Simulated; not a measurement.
The cost of calculations on Mg2BeS3

The system is a crystal of composition Mg2BeS3. A run at the r²SCAN level (12 atoms, 4×4×4 k mesh) finished in 49 s, on 1 thread of an Intel Xeon Platinum 8259CL (Cascade Lake). Every run below took under five minutes.

Cell: 12 atoms, space group Cc, edges of 6.681, 6.681 and 6.531 Å, angles of 98.8°, 98.8° and 120.7°, 19.86 Å³ per atom. Single points with forces and stress, run with an electronic-structure code. Settings: a 4×4×4 k mesh; no spin polarisation. Hardware for each run: 1 thread of an Intel Xeon Platinum 8259CL (Cascade Lake).

Method  Basis        Gap (eV)  Pressure (GPa)  Largest force (eV/Å)  Wall time  Notes
PBE     PAW, 420 eV  3.44      0.0             0.009                 2.7 min    also bands on a path, DOS, populations and fields on a grid
r²SCAN  PAW, 500 eV  3.87      −0.9            0.106                 49 s

No cost ratio is given, since the runs differ in settings.

The r²SCAN run was launched with:
    dft run input.yaml --threads 1 --pin off --max-ram 2560MiB --backend cpu --events-out ev --progress --plain --runs-dir out

Each time is the wall time of a single run on a host shared with other jobs, which makes it rough. The times of the program are those of a development build of December 2026. Gaps are read on the k mesh, which can miss the band edges. The results hold for the settings shown, and need not be converged.
